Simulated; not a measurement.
# Timings for C4H8Br2: LDA and B3LYP

C4H8Br2 (SMILES CC(Br)C(C)Br) has 14 atoms, and is taken here as neutral and with spin multiplicity 3, which need not be its ground state. A run at the B3LYP-D4/def2-TZVP level (268 basis functions) finished in 2.3 min, on 4 threads of an Arm Neoverse V2. Every run below took under five minutes.

Neighbour distances: C–Br 2.01 Å, C–C 1.51 to 1.52 Å, C–H 1.09 Å. Single point with forces, computed with an electronic-structure code. Settings: def2-TZVP (268 functions); unrestricted. B3LYP-D4 took 2.3 min on 4 threads of an Arm Neoverse V2. Result: energy −5305.52325 hartree.

Another geometry was used too. Neighbour distances: C–Br 1.97 Å, C–C 1.51 to 1.52 Å, C–H 1.09 Å. Single point, computed with an electronic-structure code. Settings: def2-TZVP (268 functions); restricted open-shell. LDA took 31 s on 2 threads of an AMD EPYC 7R13 (Zen 3). Result: energy −5296.81906 hartree.

The B3LYP-D4 run was launched with `dft run input.yaml --threads 4 --pin off --max-ram 11264MiB --backend cpu --events-out ev --progress --plain --runs-dir out`.

Times are wall-clock times, each measured once on a host shared with other jobs, which makes it rough. The program was a development build of December 2026, and later builds may differ in speed. Unless noted, its times include a search for a lower state from other starts. Results belong to these settings; their convergence is not shown here.
